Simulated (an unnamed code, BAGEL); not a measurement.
# How long does B3LYP take for CH3FSi?

CH3FSi (SMILES F[C][SiH3]) has 6 atoms, and is taken here as neutral and with spin multiplicity 1. A run at the B3LYP/def2-SVPD level (91 basis functions) took 6.9 s in BAGEL, on 1 thread of an Arm Neoverse V2. Every run below took under a minute.

Neighbour distances: Si–C 1.84 Å, C–F 1.32 Å, Si–H 1.46 to 1.47 Å. Single points, run with BAGEL 1.2.2. Settings: def2-SVPD (91 functions); density fitting with qzvpp-jkfit. Hardware for each run: 1 thread of an Arm Neoverse V2.

| Method | Energy (hartree) | HOMO–LUMO gap (eV) | Dipole (D) | Wall time |
| --- | --- | --- | --- | --- |
| HF | −427.63224 | 10.46 | 1.98 | 0.87 s |
| B3LYP | −428.91031 | 2.23 | 1.79 | 6.9 s |
| PBE0 | −428.61344 | 2.64 | 1.77 | 7.2 s |

No ratio to HF is drawn for B3LYP or PBE0, because of a very short run.

Neighbour distances at the start: Si–C 1.72 Å, C–F 1.34 Å, Si–H 1.42 to 1.47 Å. Geometry optimisation, computed with the unnamed code. Settings: def2-SVP (61 functions). PBE-D4 took 23 s on 2 threads of an Arm Neoverse V2. Result: energy −428.60350 hartree, dipole 0.70 D.

The B3LYP/def2-SVPD run was launched with `BAGEL_NUM_THREADS=1 BAGEL input.json > input.out`.

Times are wall-clock times, each measured once on a host shared with other jobs, which makes it rough. The unnamed code was a development build of December 2026, and later builds may differ in speed. Unless noted, its times include a search for a lower state from other starts. The results hold for the settings shown, and need not be converged.
